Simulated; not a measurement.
Sr8Ti8BiO23: results and run times by method

The system is a supercell of composition Sr8Ti8BiO23 with a charge of −1 per cell. A relaxation of the atoms at the HSE06 level (40 atoms, 1×1×1 shifted k mesh) took 46 s, on one NVIDIA GB300 GPU and 8 threads of an Arm Neoverse V2. Every run below took under a minute.

Starting cell: 40 atoms, edges of 7.783 Å, angles of 90°, 11.79 Å³ per atom. Relaxation of the atoms, run with an electronic-structure code. Further output: populations and analysis of states. Settings: plane waves to 420 eV with PAW; a 1×1×1 shifted k mesh; no spin polarisation; symmetry off. HSE06 took 46 s on one NVIDIA GB300 GPU and 8 threads of an Arm Neoverse V2. Result: gap 1.15 eV.

Starting cell: 40 atoms, edges of 7.783 Å, angles of 90°, 11.79 Å³ per atom. Its atoms' positions may differ from those above. Relaxation of the atoms, computed with an electronic-structure code. Further output: populations. Settings: plane waves to 420 eV with PAW; a 1×1×1 shifted k mesh; no spin polarisation; symmetry off. PBEsol took 55 s on 7 threads of an Arm Neoverse V2. Result: gap 0.41 eV.

The HSE06 run was launched with:
    dft run in.yaml --threads 8 --pin off --max-ram 118750MiB --runs-dir r --events-out ev --progress --plain --backend cuda --devices 0,

Each time is the wall time of a single run on a host shared with other jobs, which makes it rough. Other jobs may have used the GPU too. The program was a development build of December 2026, and later builds may differ in speed. Gaps lie between the cell's highest filled and lowest empty level on the k mesh. The 1×1×1 mesh is coarse, and a denser one would cost more. The results hold for the settings shown, and need not be converged.
